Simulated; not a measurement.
# Timings for ZnSiSO: HF and r²SCAN

ZnSiSO has 4 atoms, and is taken here as neutral and with spin multiplicity 1. A run at the r²SCAN-D4/def2-SVP level (81 basis functions) took 3.9 s, on 1 thread of an Intel Xeon at 2.5 GHz (Skylake/Cascade Lake). Every run below took under ten seconds.

Neighbour distances: Zn–Si 2.37 Å, Si–S 2.25 Å, S–O 1.74 Å, Si–O 1.64 Å. Single points, run with an electronic-structure code. Hardware for each run: 1 thread of an Intel Xeon at 2.5 GHz (Skylake/Cascade Lake).

| Method | Basis | Energy (hartree) | Wall time | Notes |
| --- | --- | --- | --- | --- |
| r²SCAN-D4 | def2-SVP (81 functions) | −2541.62631 | 3.9 s | no search from other starts |
| HF | STO-3G (41 functions) | −2509.81474 | 3.9 s |  |

No ratio is drawn from the two times, since the runs differ in settings.

The r²SCAN-D4/def2-SVP run was launched with `dft run input.yaml --threads 1 --pin off --max-ram 2610MiB --events-out events.jsonl --progress --plain --runs-dir runs`.

Each time is the wall time of a single run on a host shared with other jobs, which makes it rough. The times of the program are those of a development build of December 2026. Unless noted, its times include a search for a lower state from other starts. The results hold for the settings shown, and need not be converged.
